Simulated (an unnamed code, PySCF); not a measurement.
# CH7NOSi at 13 levels of theory: results, times and hardware

CH7NOSi (SMILES NC[SiH2]O) has 11 atoms, and is taken here as neutral and with spin multiplicity 1. A run at the CCSD(T)/def2-TZVPP level (233 basis functions) needed 6.1 min in the unnamed code, on 2 threads of an Arm Neoverse V2.

Neighbour distances include: Si–O 1.65 Å, Si–C 1.88 Å, C–N 1.47 Å, Si–H 1.48 to 1.49 Å. Single points, computed with the unnamed code. Hardware for each run: 2 threads of an Arm Neoverse V2.

| Method | Basis | Energy (hartree) | Correlation energy (hartree) | HOMO–LUMO gap (eV) | Dipole (D) | Wall time | Notes |
| --- | --- | --- | --- | --- | --- | --- | --- |
| BLYP-D4 | def2-TZVPP (233 functions) | −461.86097 | – | 5.36 | – | 2.3 s |  |
| revPBE-D4 | def2-TZVPP (233 functions) | −461.81236 | – | 5.45 | – | 2.3 s |  |
| B97M-V | def2-TZVPP (233 functions) | −461.80128 | – | 6.08 | – | 11 s |  |
| r²SCAN-D4 | def2-TZVPP (233 functions) | −461.78965 | – | 6.25 | 2.93 | 6.0 s | also forces |
| HSE06-D4 | def2-TZVPP (233 functions) | −461.58090 | – | 6.95 | – | 3.6 s |  |
| LC-ωPBE | def2-TZVPP (233 functions) | −461.72248 | – | 12.69 | – | 3.0 s |  |
| PBE0-D4 | def2-TZVPP (233 functions) | −461.59698 | – | 7.73 | – | 3.3 s |  |
| B2PLYP | def2-TZVPP (233 functions) | −461.65713 | – | – | – | 6.0 s | 8 frozen orbitals |
| MP2 | def2-QZVPP (451 functions) | −461.14964 | −0.81692 | – | – | 25 s | 8 frozen orbitals |
| RPA@PBE | def2-TZVPP (233 functions) | −461.52079 | −1.25381 | – | – | 6.5 s | 8 frozen orbitals |
| CCSD(T) | def2-TZVPP (233 functions) | −461.14190 | −0.82699 | – | – | 6.1 min | 8 frozen orbitals |

On like hardware and at like settings, B2PLYP/def2-TZVPP took about 2.6 times as long as BLYP-D4/def2-TZVPP, RPA@PBE/def2-TZVPP about 2.8 times and CCSD(T)/def2-TZVPP about 160 times. No ratio to BLYP-D4/def2-TZVPP is drawn for r²SCAN-D4/def2-TZVPP or MP2/def2-QZVPP, since the runs differ in settings.

Another geometry was used too. Neighbour distances include: Si–O 1.66 Å, Si–C 1.90 Å, C–N 1.46 Å, Si–H 1.49 to 1.50 Å. NMR calculations, computed with PySCF 2.14.0 (with in-house routines). Settings: pcSseg-2 (249 functions); density fitting. Each one ran with 1 thread of an Arm Neoverse V2.

| Method | Mean C shielding (ppm) | Mean H shielding (ppm) | HOMO–LUMO gap (eV) |
| --- | --- | --- | --- |
| PBE | 147.5 | 28.32 | 5.33 |
| B3LYP | 147.9 | 28.60 | 7.01 |

The CCSD(T)/def2-TZVPP run was launched with `dft run in.yaml --threads 2 --pin off --events-out ev --progress --plain --max-ram 4352MiB`.

Each time is the wall time of a single run on a shared host, where other jobs can slow it. The times of the unnamed code are those of a development build of December 2026. Unless noted, its times include a search for a lower state from other starts. The results hold for the settings shown, and need not be converged.
